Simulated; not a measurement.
How long does HSE06 take for Al16BN15H?

The system is a supercell of composition Al16BN15H with a charge of +1 per cell. A run at the HSE06 level (33 atoms, 1×1×1 shifted k mesh) finished in 25 s, on 8 threads of an Intel Xeon Platinum 8488C (Sapphire Rapids), building on an earlier run. Every run below took under a minute.

Cell: 33 atoms, edges of 6.260, 6.260 and 10.035 Å, angles of 90°, 90° and 120°, 10.32 Å³ per atom. Single points with forces, run with an electronic-structure code. Settings: a 1×1×1 shifted k mesh; spin-polarised; total moment held. Each run used 8 threads of an Intel Xeon Platinum 8488C (Sapphire Rapids).

Method  Basis                         Gap (eV)  Largest force (eV/Å)  Net moment (μB)  Wall time  Notes
LDA     PAW (an earlier set), 420 eV  0.84      0.160                 2.00             3.0 s
PBE     PAW (an earlier set), 550 eV  1.07      0.007                 2.00             9.4 s
r²SCAN  PAW (an earlier set), 500 eV  1.68      0.253                 2.00             8.1 s
HSE06   PAW (an earlier set), 420 eV  2.36      0.320                 2.00             25 s       started from an earlier run; also populations, field gradients and analysis of states

No ratio to PBE is drawn for r²SCAN or HSE06, since the runs differ in settings. The gap is 1.52 eV wider with HSE06 than with LDA. At one k point in this cell, the results of HSE06 may be off.

The HSE06 run was launched with:
    dft run input.yaml --threads 8 --pin off --max-ram 19783MiB --backend cpu --events-out ev --progress --plain --runs-dir out

Each time is the wall time of a single run on a host shared with other jobs, which makes it rough. The program was a development build of December 2026, and later builds may differ in speed. With spin, its times can include a search for a lower state. Gaps lie between the cell's highest filled and lowest empty level on the k mesh. The 1×1×1 mesh is coarse, and a denser one would cost more. The results hold for the settings shown, and need not be converged.
